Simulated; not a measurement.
# How long does r²SCAN take for RbWO3?

The system is a crystal of composition RbWO3. A run at the r²SCAN level (5 atoms, 10×10×10 k mesh) finished in 74 s, on 1 thread of an Intel Xeon Platinum 8488C (Sapphire Rapids). Every run below took under five minutes.

Cell: 5 atoms, space group Pm-3m, edges of 3.999 Å, angles of 90°, 12.80 Å³ per atom. Single points with forces, stress, bands on a path, DOS, Bader charges, populations and fields on a grid, computed with an electronic-structure code. Settings: a 10×10×10 k mesh; no spin polarisation. Hardware for each run: 1 thread of an Intel Xeon Platinum 8488C (Sapphire Rapids).

| Method | Basis | Gap (eV) | Pressure (GPa) | Wall time |
| --- | --- | --- | --- | --- |
| PBE | PAW, 420 eV | none | 0.0 | 1.7 min |
| r²SCAN | PAW, 500 eV | none | −5.0 | 74 s |

No ratio is drawn from the two times, since the runs differ in settings.

The r²SCAN run was launched with `dft run input.yaml --threads 1 --pin off --max-ram 2560MiB --backend cpu --events-out ev --progress --plain --runs-dir out`.

Each time is the wall time of a single run on a shared host, where other jobs can slow it. The times of the program are those of a development build of December 2026. The results hold for the settings shown, and need not be converged.
